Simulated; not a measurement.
# C6H5NO at 3 levels of theory: results, times and hardware

C6H5NO (SMILES C#Cc1ccc(N)o1) has 13 atoms, and is taken here as neutral and with spin multiplicity 1. A run at the CCSD(T)/def2-SVP level (137 basis functions) finished in 2.0 min, on 2 threads of an AMD EPYC (Zen 3).

Neighbour distances include: C–O 1.34 to 1.39 Å, C–N 1.37 Å, C–C 1.22 to 1.42 Å, N–H 1.01 to 1.02 Å. Single points, run with an electronic-structure code. Each run used 2 threads of an AMD EPYC (Zen 3).

| Method | Basis | Energy (hartree) | Correlation energy (hartree) | Wall time | Notes |
| --- | --- | --- | --- | --- | --- |
| MP2 | def2-TZVPP (318 functions) | −360.83827 | −1.36564 | 39 s | 8 frozen orbitals |
| CCSD(T) | def2-SVP (137 functions) | −360.26150 | −1.19752 | 2.0 min | 8 frozen orbitals |

No cost ratio is given, since the runs differ in settings.

Another geometry was used too. Neighbour distances include: C–O 1.34 to 1.37 Å, C–N 1.38 Å, C–C 1.20 to 1.41 Å, N–H 1.01 Å. Single point, run with an electronic-structure code. Settings: def2-SVP (137 functions); no search from other starts. r²SCAN-D4 took 5.7 s on 2 threads of an AMD EPYC (Zen 3). Result: energy −361.06384 hartree, HOMO–LUMO gap 3.74 eV.

The CCSD(T)/def2-SVP run was launched with `dft run input.yaml --threads 2 --pin off --max-ram 5220MiB --events-out events.jsonl --progress --plain --runs-dir runs`.

Times are wall-clock times, each measured once on a shared host, where other jobs can slow it. The times of the program are those of a development build of December 2026. Unless noted, its times include a search for a lower state from other starts. The results hold for the settings shown, and need not be converged.
